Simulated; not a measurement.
# VNH2SF2: results and run times by method

VNH2SF2 (SMILES [NH2][V]([F])([F])=[S]) has 7 atoms, and is taken here as neutral and with spin multiplicity 1. A run at the CCSD(T)/def2-TZVPP level (227 basis functions) needed 6.2 min, on 4 threads of an Arm Neoverse N1. Every run below took under ten minutes.

Neighbour distances: V–S 1.99 Å, V–F 1.73 Å, V–N 1.79 Å, N–H 1.01 Å. Single points, run with an electronic-structure code. Hardware for each run: 4 threads of an Arm Neoverse N1.

| Method | Basis | Energy (hartree) | Correlation energy (hartree) | HOMO–LUMO gap (eV) | Dipole (D) | Wall time | Notes |
| --- | --- | --- | --- | --- | --- | --- | --- |
| BLYP-D4 | def2-TZVPP (227 functions) | −1598.21126 | – | 2.79 | – | 3.8 s |  |
| revPBE-D4 | def2-TZVPP (227 functions) | −1597.94188 | – | 2.84 | – | 3.6 s |  |
| B97M-V | def2-TZVPP (227 functions) | −1597.74093 | – | 3.16 | – | 17 s |  |
| r²SCAN-D4 | def2-TZVPP (227 functions) | −1598.01124 | – | 3.10 | 3.24 | 9.5 s | also forces |
| HSE06-D4 | def2-TZVPP (227 functions) | −1597.50835 | – | 4.12 | – | 7.5 s |  |
| LC-ωPBE | def2-TZVPP (227 functions) | −1597.67001 | – | 9.69 | – | 5.5 s |  |
| PBE0-D4 | def2-TZVPP (227 functions) | −1597.53409 | – | 4.90 | – | 7.0 s |  |
| B2PLYP | def2-TZVPP (227 functions) | −1597.74117 | – | – | – | 16 s | 13 frozen orbitals |
| MP2 | def2-QZVPP (394 functions) | −1596.76627 | −1.67442 | – | – | 1.8 min | 13 frozen orbitals |
| RPA@PBE | def2-TZVPP (227 functions) | −1597.17008 | −2.24266 | – | – | 13 s | 13 frozen orbitals |
| CCSD(T) | def2-TZVPP (227 functions) | −1596.62397 | −1.57278 | – | – | 6.2 min | 13 frozen orbitals |

On like hardware and at like settings, B2PLYP/def2-TZVPP took about 4.2 times as long as BLYP-D4/def2-TZVPP, RPA@PBE/def2-TZVPP about 3.3 times and CCSD(T)/def2-TZVPP about 98 times. No ratio to BLYP-D4/def2-TZVPP is drawn for r²SCAN-D4/def2-TZVPP or MP2/def2-QZVPP, since the runs differ in settings.

The CCSD(T)/def2-TZVPP run was launched with `dft run in.yaml --threads 4 --pin off --events-out ev --progress --plain --max-ram 10444MiB`.

Each time is the wall time of a single run on a shared host, where other jobs can slow it. The program was a development build of December 2026, and later builds may differ in speed. Unless noted, its times include a search for a lower state from other starts. Results belong to these settings; their convergence is not shown here.
